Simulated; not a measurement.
How long does HSE06 take for Cs7MnSn8I24?

The system is a supercell of composition Cs7MnSn8I24 with a charge of +1 per cell. A run at the HSE06 level (40 atoms, 1×1×1 shifted k mesh) finished in 52 s, on one NVIDIA GB200 GPU and 8 threads of an Arm Neoverse V2. Every run below took under a minute.

Cell: 40 atoms, edges of 12.314 Å, angles of 90°, 46.69 Å³ per atom. Single point with forces, populations and analysis of states, run with an electronic-structure code. Settings: plane waves to 420 eV with PAW; a 1×1×1 shifted k mesh; spin-polarised; symmetry off. HSE06 took 52 s on one NVIDIA GB200 GPU and 8 threads of an Arm Neoverse V2. Result: largest force 0.311 eV/Å.

At one k point in this cell, the results of HSE06 may be off.

Starting cell: 40 atoms, edges of 12.314 Å, angles of 90°, 46.69 Å³ per atom. Its atoms' positions may differ from those above. Relaxation of the atoms, run with an electronic-structure code. Further output: populations. Settings: plane waves to 420 eV with PAW; a 1×1×1 shifted k mesh; spin-polarised; symmetry off. PBEsol took 35 s on one NVIDIA GB200 GPU and 8 threads of an Arm Neoverse V2. Result: gap 1.47 eV, net moment 5.00 μB.

The HSE06 run was launched with:
    dft run in.yaml --threads 8 --pin off --max-ram 118750MiB --runs-dir r --events-out ev --progress --plain --backend cuda --devices 0, --max-vram 170GiB

Each time is the wall time of a single run on a host shared with other jobs, which makes it rough. Other jobs may have used the GPU too. The program was a development build of December 2026, and later builds may differ in speed. With spin, its times can include a search for a lower state. Gaps lie between the cell's highest filled and lowest empty level on the k mesh. The results hold for the settings shown, and need not be converged.
